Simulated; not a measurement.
# What PBE and PBE0 cost for CH5GaS

CH5GaS has 8 atoms, and is taken here with a charge of −1 and with spin multiplicity 2. A run at the PBE0-D4/def2-TZVPD level (182 basis functions) finished in 5.5 s, on 4 threads of an Arm Neoverse V2, building on an earlier run. Every run below took under ten seconds.

Neighbour distances: Ga–S 2.18 Å, C–S 1.82 Å, Ga–H 1.56 to 1.57 Å, C–H 1.09 Å. Single points, computed with an electronic-structure code. Settings: def2-TZVPD (182 functions); unrestricted; no search from other starts; started from an earlier run. Each one ran with 4 threads of an Arm Neoverse V2.
- PBE-D4: 4.0 s; energy −2363.68000 hartree
- r²SCAN-D4: 8.0 s; energy −2364.13900 hartree
- PBE0-D4: 5.5 s; energy −2363.76038 hartree

No ratio to PBE-D4 is drawn for r²SCAN-D4 or PBE0-D4, because of a start from an earlier run. The highest filled level lies above zero in at least one run, where the extra charge is then held only by the finite basis.

The PBE0-D4 run was launched with `dft run in.yaml --threads 4 --pin off --events-out ev --progress --plain --max-ram 3916MiB`.

Each time is the wall time of a single run on a host shared with other jobs, which makes it rough. The times of the program are those of a development build of December 2026. Results belong to these settings; their convergence is not shown here.
